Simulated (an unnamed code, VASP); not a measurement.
# What r²SCAN cost for BSi16

The system is a supercell of composition BSi16. A relaxation of the atoms at the r²SCAN-D3(BJ) level (17 atoms, 2×2×2 k mesh) took 2.0 min in the unnamed code, on 4 threads of an Arm Neoverse V1.

Starting cell: 17 atoms, edges of 7.679 Å, angles of 60°, 18.84 Å³ per atom. Relaxation of the atoms, run with the unnamed code. Settings: plane waves to 500 eV with PAW (an earlier set); a 2×2×2 k mesh; spin-polarised. r²SCAN-D3(BJ) took 2.0 min on 4 threads of an Arm Neoverse V1. Result: no gap.

Starting cell: 17 atoms, edges of 7.679 Å, angles of 60°, 18.84 Å³ per atom. Its atoms' positions may differ from those above. Relaxation of the atoms, computed with VASP 6.6.1. Further output: populations. Settings: plane waves to 520 eV with PAW (B, Si); a 2×2×2 k mesh; spin-polarised; LDA. Result: no gap.

The r²SCAN-D3(BJ) run was launched with `dft run input.yaml --threads 4 --pin off --max-ram 10240MiB --backend cpu --events-out ev --progress --plain --runs-dir out`.

Each time is the wall time of a single run on a host shared with other jobs, which makes it rough. The unnamed code was a development build of December 2026, and later builds may differ in speed. The 2×2×2 mesh is coarse, and a denser one would cost more. Some runs may not have reached the lowest state. Results belong to these settings; their convergence is not shown here.
